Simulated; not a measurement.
# Timings for AlPO4: PBE, r²SCAN and more

The system is a periodic cell of composition AlPO4. A run at the r²SCAN level (24 atoms, 6×4×4 k mesh) took 20 min, on 4 threads of an AMD EPYC (Zen 3).

Cell: 24 atoms, space group P2_12_12_1, edges of 5.229, 8.548 and 9.605 Å, angles of 90°, 17.89 Å³ per atom. Single points with forces, stress, bands on a path, DOS, populations and fields on a grid, computed with an electronic-structure code. Settings: a 6×4×4 k mesh; no spin polarisation. Each run used 4 threads of an AMD EPYC (Zen 3).
- PBE (plane waves to 420 eV with PAW): 12 min; gap 5.56 eV, pressure 0.0 GPa, largest force 0.007 eV/Å
- PBEsol (plane waves to 420 eV with PAW): 12 min; gap 5.58 eV, pressure −1.9 GPa, largest force 0.181 eV/Å
- r²SCAN (plane waves to 500 eV with PAW): 20 min; gap 6.27 eV, pressure −3.6 GPa, largest force 0.468 eV/Å

No ratio to PBE is drawn for r²SCAN, since the runs differ in settings.

The r²SCAN run was launched with `dft run input.yaml --threads 4 --pin off --max-ram 8192MiB --backend cpu --events-out ev --progress --plain --runs-dir out`.

Each time is the wall time of a single run on a shared host, where other jobs can slow it. The times of the program are those of a development build of December 2026. Gaps are read on the k mesh, which can miss the band edges. The results hold for the settings shown, and need not be converged.
